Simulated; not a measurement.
# Cd48NS47 at 2 levels of theory: results, times and hardware

The system is a supercell of composition Cd48NS47. A run at the HSE06 level (96 atoms, 1×1×1 shifted k mesh) needed 6.8 min, on one NVIDIA GB300 GPU and 8 threads of an Arm Neoverse V2. Every run below took under ten minutes.

Cell: 96 atoms, edges of 12.371, 14.284 and 13.421 Å, angles of 90°, 24.70 Å³ per atom. Single point with forces, populations and analysis of states, computed with an electronic-structure code. Settings: plane waves to 420 eV with PAW; a 1×1×1 shifted k mesh; spin-polarised; symmetry off. HSE06 took 6.8 min on one NVIDIA GB300 GPU and 8 threads of an Arm Neoverse V2. Result: gap 0.55 eV, largest force 0.748 eV/Å, net moment 1.00 μB.

The forces show that the atoms are well away from equilibrium.

Starting cell: 96 atoms, edges of 12.371, 14.284 and 13.421 Å, angles of 90°, 24.70 Å³ per atom. Its atoms' positions may differ from those above. Relaxation of the atoms, computed with an electronic-structure code. Further output: populations. Settings: plane waves to 420 eV with PAW; a 1×1×1 shifted k mesh; spin-polarised; symmetry off. PBEsol took 31 s on one NVIDIA GB300 GPU and 8 threads of an Arm Neoverse V2. Result: gap 0.08 eV, net moment 0.96 μB.

The HSE06 run was launched with `dft run in.yaml --threads 8 --pin off --max-ram 118750MiB --runs-dir r --events-out ev --progress --plain --backend cuda --devices 0,`.

Each time is the wall time of a single run on a host shared with other jobs, which makes it rough. Other jobs may have used the GPU too. The program was a development build of December 2026, and later builds may differ in speed. With spin, its times can include a search for a lower state. Gaps lie between the cell's highest filled and lowest empty level on the k mesh. Results belong to these settings; their convergence is not shown here.
